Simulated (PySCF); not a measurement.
# Timings for SmN2H4: r²SCAN and TPSSh

SmN2H4 has 7 atoms, and is taken here as neutral and with spin multiplicity 1. A run at the TPSSh level (79 basis functions) needed 4.7 s in PySCF, on 2 threads of an Intel Xeon 6975P-C (Granite Rapids), building on an earlier run.

Neighbour distances: Sm–N 2.31 Å, N–H 1.02 Å. Single points with forces, run with PySCF 2.14.0. Settings: Sm lcecp-0-SVP with ECP52, N def2-SVP, H def2-SVP (79 functions); density fitting; 6 f electrons in the core, outside the multiplicity; started from an earlier run. Each one ran with 2 threads of an Intel Xeon 6975P-C (Granite Rapids).
- r²SCAN: 4.3 s; energy −140.63867 hartree, HOMO–LUMO gap 2.66 eV, dipole 4.96 D
- TPSSh: 4.7 s; energy −140.69544 hartree, HOMO–LUMO gap 2.82 eV, dipole 4.98 D

No cost ratio is given, because of a start from an earlier run.

The TPSSh run was launched with `OMP_NUM_THREADS=2 python run.py`.

Each time is the wall time of a single run on a host shared with other jobs, which makes it rough. Results belong to these settings; their convergence is not shown here.
